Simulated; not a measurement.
# SnSi2H5 at 4 levels of theory: results, times and hardware

SnSi2H5 (SMILES [SiH3][SiH]=[SnH]) has 8 atoms, and is taken here as neutral and with spin multiplicity 2. A run at the CCSD(T)/def2-SVP level (87 basis functions) finished in 15 s, on 2 threads of an Arm Neoverse V2. Every run below took under a minute.

Neighbour distances: Sn–Si 2.57 Å, Si–Si 2.34 Å, Sn–H 1.78 Å, Si–H 1.49 to 1.50 Å. Single points, run with an electronic-structure code. Settings: unrestricted; core potential. Hardware for each run: 2 threads of an Arm Neoverse V2.
- PBE0 (def2-TZVPD, 187 functions; also forces): 12 s; energy −796.01421 hartree, dipole 0.49 D
- MP2 (def2-TZVPP, 204 functions; 14 frozen orbitals): 11 s; energy −794.64413 hartree, correlation energy −0.54347 hartree
- CCSD(T) (def2-SVP, 87 functions; 14 frozen orbitals): 15 s; energy −794.23861 hartree, correlation energy −0.34863 hartree

No ratio to PBE0/def2-TZVPD is drawn for MP2/def2-TZVPP or CCSD(T)/def2-SVP, since the runs differ in settings.

Another geometry was used too. Neighbour distances: Sn–Si 2.51 Å, Si–Si 2.32 Å, Sn–H 1.80 Å, Si–H 1.47 to 1.49 Å. Single point, run with an electronic-structure code. Settings: def2-SVP (87 functions); unrestricted; no search from other starts; core potential. r²SCAN-D4 took 2.8 s on 2 threads of an Arm Neoverse V2. Result: energy −796.07070 hartree.

The CCSD(T)/def2-SVP run was launched with `dft run input.yaml --threads 2 --pin off --max-ram 4350MiB --events-out events.jsonl --progress --plain --runs-dir runs`.

Each time is the wall time of a single run on a shared host, where other jobs can slow it. The program was a development build of December 2026, and later builds may differ in speed. Unless noted, its times include a search for a lower state from other starts. Results belong to these settings; their convergence is not shown here.
